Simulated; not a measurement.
# C10H11ClOTi at 2 levels of theory: results, times and hardware

C10H11ClOTi has 24 atoms, and is taken here with a charge of +1 and with spin multiplicity 2. A run at the r²SCANh-D3(BJ)/def2-mTZVP level (302 basis functions) took 4.4 s, on one NVIDIA H100 GPU and 11 threads of an AMD EPYC 7R13 (Zen 3). Every run below took under ten seconds.

Neighbour distances include: Ti–Cl 2.35 Å, Ti–O 1.86 Å, Ti–C 2.37 to 2.42 Å, C–C 1.40 to 1.42 Å. Single points, computed with an electronic-structure code. Settings: unrestricted. Each run used one NVIDIA H100 GPU and 11 threads of an AMD EPYC 7R13 (Zen 3).

| Method | Basis | Energy (hartree) | Wall time | Notes |
| --- | --- | --- | --- | --- |
| r²SCAN+rVV10 | aug-cc-pVDZ (438 functions) | −1772.04415 | 9.0 s |  |
| r²SCANh-D3(BJ) | def2-mTZVP (302 functions) | −1772.22936 | 4.4 s | density fitting |

No cost ratio is given, since the runs differ in settings.

The r²SCANh-D3(BJ)/def2-mTZVP run was launched with `dft run in.yaml --threads 11 --pin off --events-out ev --progress --plain --max-ram 110592MiB --backend cuda --devices 0, --max-vram 75GiB`.

Times are wall-clock times, each measured once on a shared host, where other jobs can slow it. The program was a development build of December 2026, and later builds may differ in speed. Unless noted, its times include a search for a lower state from other starts. The results hold for the settings shown, and need not be converged.
